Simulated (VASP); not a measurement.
# How long does r²SCAN take for RaNi?

The system is a crystal of composition RaNi. A run at the r²SCAN level (2 atoms, 8×8×8 k mesh) needed 8.9 min in VASP, with 1 MPI rank on an Intel Xeon. Every run below took under ten minutes.

Cell: 2 atoms, space group Pm-3m, edges of 3.959 Å, angles of 90°, 31.03 Å³ per atom. Single points with populations, computed with VASP 6.6.1. Settings: an 8×8×8 k mesh; spin-polarised. Each run used 1 MPI rank on an Intel Xeon.
- LDA (plane waves to 600 eV with PAW (Ni, Ra_sv)): 46 s; no gap, pressure −5.0 GPa, net moment 0.08 μB
- PBEsol (plane waves to 600 eV with PAW (Ni, Ra_sv)): 69 s; no gap, pressure −3.5 GPa, net moment 0.11 μB
- r²SCAN (plane waves to 660 eV with PAW (Ni, Ra_sv); also fields on a grid): 8.9 min; no gap, pressure −1.4 GPa, net moment 0.17 μB

No ratio to LDA is drawn for r²SCAN, since the runs differ in settings. The time of r²SCAN includes a first step with PBE, which took 2.1 min.

Each step of the r²SCAN run was launched with `mpirun -np 1 vasp_std > vasp.out`.

Times are wall-clock times, each measured once on a host shared with other jobs, which makes it rough. Results belong to these settings; their convergence is not shown here.
